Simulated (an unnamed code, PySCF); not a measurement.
# C4H7FSe at 3 levels of theory: results, times and hardware

C4H7FSe (SMILES CCC(=[Se])CF) has 13 atoms, and is taken here as neutral and with spin multiplicity 1.

Neighbour distances: C–Se 1.76 Å, C–F 1.36 Å, C–C 1.49 to 1.53 Å, C–H 1.09 to 1.10 Å. Single points, computed with the unnamed code. Each run used 4 threads of an Arm Neoverse V1.

| Method | Basis | Energy (hartree) | Wall time | Notes |
| --- | --- | --- | --- | --- |
| r²SCAN-D4 | def2-SVP (137 functions) | −2657.37273 | 2.0 s | no search from other starts |
| HF | STO-3G (50 functions) | −2625.24774 | 0.20 s |  |

No cost ratio is given, since the runs differ in settings.

Another geometry was used too. Neighbour distances: C–Se 1.77 Å, C–F 1.37 Å, C–C 1.49 to 1.52 Å, C–H 1.09 to 1.10 Å. TDDFT calculation with polarisability, run with PySCF 2.14.0 (with in-house routines). Settings: def2-SVPD (200 functions); density fitting; PBE0 (6 singlets and 2 triplets). Result: lowest singlet excitation 2.26 eV, HOMO–LUMO gap 3.90 eV.

The r²SCAN-D4/def2-SVP run was launched with `dft run input.yaml --threads 4 --pin off --max-ram 7830MiB --events-out events.jsonl --progress --plain --runs-dir runs`.

Times are wall-clock times, each measured once on a shared host, where other jobs can slow it. The unnamed code was a development build of December 2026, and later builds may differ in speed. Unless noted, its times include a search for a lower state from other starts. Results belong to these settings; their convergence is not shown here.
